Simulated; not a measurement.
# The cost of calculations on C10H16O6V

C10H16O6V has 33 atoms, and is taken here as neutral and with spin multiplicity 2. A run at the RPA@PBE/def2-SVP level (335 basis functions) finished in 8.5 s, on one NVIDIA H100 GPU and 2 threads of an AMD EPYC 7R13 (Zen 3), building on an earlier run. Every run below took under ten seconds.

Neighbour distances include: V–O 1.57 to 2.46 Å, C–O 1.28 Å, C–C 1.41 to 1.51 Å, O–H 0.98 Å. Single points, computed with an electronic-structure code. Settings: unrestricted; no search from other starts. Each run used one NVIDIA H100 GPU and 2 threads of an AMD EPYC 7R13 (Zen 3).

| Method | Basis | Energy (hartree) | Correlation energy (hartree) | Wall time | Notes |
| --- | --- | --- | --- | --- | --- |
| PBE-D4 | def2-SVP (335 functions) | −1784.38598 | – | 3.3 s | started from an earlier run |
| r²SCAN-D4 | def2-TZVP (637 functions) | −1786.16532 | – | 6.0 s | density fitting; started from an earlier run |
| HF | STO-3G (114 functions) | −1759.74232 | – | 1.6 s |  |
| PBE0-D4 | def2-SVP (335 functions) | −1784.39981 | – | 6.5 s | started from an earlier run |
| MP2 | def2-SVP (335 functions) | −1782.18068 | −2.72054 | 4.0 s | 21 frozen orbitals; started from an earlier run |
| RPA@PBE | def2-SVP (335 functions) | −1783.61122 | −4.39835 | 8.5 s | 21 frozen orbitals; started from an earlier run |

No ratio to PBE-D4/def2-SVP is drawn for the higher levels, because of different settings or a start from an earlier run. ⟨S²⟩ of the unrestricted determinant reaches 1.65, against 0.75 for a pure spin state.

The RPA@PBE/def2-SVP run was launched with `dft run in.yaml --threads 2 --pin off --events-out ev --progress --plain --max-ram 31744MiB --backend cuda --devices 0, --max-vram 18GiB`.

Each time is the wall time of a single run on a shared host, where other jobs can slow it. Other jobs may have used the GPU too. The program was a development build of December 2026, and later builds may differ in speed. Results belong to these settings; their convergence is not shown here.
